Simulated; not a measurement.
# Timings for NaTlTe2: PBE and r²SCAN

The system is a crystal of composition NaTlTe2. A run at the r²SCAN level (8 atoms, 6×4×4 k mesh) took 98 s, on 2 threads of an Arm Neoverse V1.

Cell: 8 atoms, space group Pmn2_1, edges of 4.699, 9.152 and 7.501 Å, angles of 90°, 40.32 Å³ per atom. Single points with forces, stress and bands on a path, computed with an electronic-structure code. Settings: a 6×4×4 k mesh; no spin polarisation. Each run used 2 threads of an Arm Neoverse V1.

| Method | Basis | Gap (eV) | Pressure (GPa) | Largest force (eV/Å) | Wall time |
| --- | --- | --- | --- | --- | --- |
| PBE | PAW, 420 eV | none | 0.8 | 0.197 | 44 s |
| r²SCAN | PAW, 500 eV | 0.06 | 0.0 | 0.001 | 98 s |

No cost ratio is given, since the runs differ in settings.

The r²SCAN run was launched with `dft run input.yaml --threads 2 --pin off --max-ram 3686MiB --backend cpu --events-out ev --progress --plain --runs-dir out`.

Times are wall-clock times, each measured once on a host shared with other jobs, which makes it rough. The program was a development build of December 2026, and later builds may differ in speed. Gaps are read on the k mesh, which can miss the band edges. Results belong to these settings; their convergence is not shown here.
